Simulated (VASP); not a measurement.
# Timings for ZrSe: PBE and PBE0

The system is a crystal of composition ZrSe. A run at the PBE0 level (4 atoms, 3×3×2 k mesh) took 5.1 min in VASP, with 1 MPI rank on an Intel Xeon Platinum 8375C (Ice Lake). Every run below took under ten minutes.

Cell: 4 atoms, space group P4/nmm, edges of 3.687, 3.687 and 6.553 Å, angles of 90°, 22.26 Å³ per atom. Single point with forces and stress, computed with VASP 6.6.1. Settings: plane waves to 400 eV with PAW (Se, Zr_sv); a 3×3×2 k mesh; no spin polarisation. PBE0 took 5.1 min with 1 MPI rank on an Intel Xeon Platinum 8375C (Ice Lake). Result: no gap, pressure −6.8 GPa, largest force 1.249 eV/Å.

The forces show that the atoms are well away from equilibrium. The time of PBE0 includes a first step with PBE, which took 7.9 s.

Another cell: 4 atoms, space group P4/nmm, edges of 3.726, 3.726 and 6.623 Å, angles of 90°, 22.99 Å³ per atom. Single point with forces and stress, run with VASP 6.6.1. Settings: plane waves to 520 eV with PAW (Se, Zr_sv); a 9×9×5 k mesh; no spin polarisation. PBE took 73 s with 1 MPI rank on an Intel Xeon Platinum 8259CL (Cascade Lake). Result: no gap, pressure −7.1 GPa, largest force 1.126 eV/Å.

The forces show that the atoms are well away from equilibrium.

Each step of the PBE0 run was launched with `mpirun -np 1 vasp_std > vasp.out`.

Times are wall-clock times, each measured once on a host shared with other jobs, which makes it rough. The 3×3×2 mesh is coarse, and a denser one would cost more. The results hold for the settings shown, and need not be converged.
